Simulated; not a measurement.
# Timings for C2H9AlS: PBE, CCSD(T) and more

C2H9AlS has 13 atoms, and is taken here as neutral and with spin multiplicity 1. A run at the CCSD(T)/def2-TZVPP level (272 basis functions) finished in 2.2 min, on 4 threads of an Arm Neoverse V2.

Neighbour distances include: Al–S 2.46 Å, Al–C 1.95 Å, S–H 1.34 to 1.55 Å, Al–H 1.70 to 1.90 Å. The geometry comes from a search for a transition state. Single points, run with an electronic-structure code. Each one ran with 4 threads of an Arm Neoverse V2.

| Method | Basis | Energy (hartree) | Correlation energy (hartree) | HOMO–LUMO gap (eV) | Wall time | Notes |
| --- | --- | --- | --- | --- | --- | --- |
| LDA | def2-TZVPP (272 functions) | −719.07315 | – | – | 1.2 s |  |
| PBE-D4 | def2-TZVPP (272 functions) | −721.87541 | – | – | 2.0 s |  |
| B97M-V | def2-TZVPP (272 functions) | −722.14520 | – | – | 8.5 s |  |
| r²SCAN-D4 | def2-TZVPP (272 functions) | −722.19657 | – | – | 4.2 s |  |
| HF | STO-3G (37 functions) | −712.19293 | – | – | 0.35 s |  |
| B3LYP-D4 | def2-TZVPP (272 functions) | −722.36447 | – | – | 3.2 s |  |
| PBE0-D4 | def2-TZVPP (272 functions) | −721.94734 | – | 7.36 | 3.0 s |  |
| ωB97M-V | def2-TZVPP (272 functions) | −722.18836 | – | – | 12 s |  |
| PBE-QIDH | def2-TZVPP (272 functions) | −721.75356 | – | – | 6.0 s | 12 frozen orbitals |
| MP2 | def2-QZVPP (524 functions) | −721.18199 | −0.71047 | – | 22 s | 12 frozen orbitals |
| RPA@PBE | def2-TZVPP (272 functions) | −721.57272 | −1.17146 | – | 5.5 s | 12 frozen orbitals |
| CCSD(T) | def2-TZVPP (272 functions) | −721.20220 | −0.75333 | – | 2.2 min | 12 frozen orbitals |

At the same numerical settings on the same kind of machine, PBE-QIDH/def2-TZVPP took about 3.0 times as long as PBE-D4/def2-TZVPP, RPA@PBE/def2-TZVPP about 2.8 times and CCSD(T)/def2-TZVPP about 65 times. No ratio to PBE-D4/def2-TZVPP is drawn for MP2/def2-QZVPP, since the runs differ in settings.

The CCSD(T)/def2-TZVPP run was launched with `dft run in.yaml --threads 4 --pin off --events-out ev --progress --plain --max-ram 9574MiB`.

Each time is the wall time of a single run on a shared host, where other jobs can slow it. The program was a development build of December 2026, and later builds may differ in speed. Unless noted, its times include a search for a lower state from other starts. Results belong to these settings; their convergence is not shown here.
